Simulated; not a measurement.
# The cost of calculations on LiNbO3

The system is a crystal of composition LiNbO3. A relaxation of cell and atoms at the r²SCAN level (20 atoms, 4×4×2 k mesh) finished in 15 s, on 8 threads of an Intel Xeon 6975P-C (Granite Rapids).

Starting cell: 20 atoms, space group C2/c, edges of 5.275, 5.275 and 10.045 Å, angles of 92°, 92° and 114.9°, 12.65 Å³ per atom. Relaxations of cell and atoms, run with an electronic-structure code. Settings: no spin polarisation.

| Method | Basis | k mesh | Relaxed volume (Å³/atom) | Gap (eV) | Wall time | Hardware | Notes |
| --- | --- | --- | --- | --- | --- | --- | --- |
| PBE | PAW (an earlier set), 420 eV | 6×6×4 | 12.40 | 3.63 | 60 s | 8 threads, AMD EPYC 9R45 (Zen 5) | also fields on a grid |
| PBEsol | PAW (an earlier set), 420 eV | 4×4×2 | 11.97 | 3.67 | 6.5 s | 8 threads, AMD EPYC 9R45 (Zen 5) |  |
| r²SCAN | PAW (an earlier set), 500 eV | 4×4×2 | 12.04 | 4.10 | 15 s | 8 threads, Intel Xeon 6975P-C (Granite Rapids) |  |

No ratio to PBE is drawn for r²SCAN, since the runs differ in hardware and settings.

The r²SCAN run was launched with `dft run input.yaml --threads 8 --pin off --max-ram 22528MiB --backend cpu --events-out ev --progress --plain --runs-dir out`.

Each time is the wall time of a single run on a host shared with other jobs, which makes it rough. The program was a development build of December 2026, and later builds may differ in speed. Gaps are read on the k mesh, which can miss the band edges. Results belong to these settings; their convergence is not shown here.
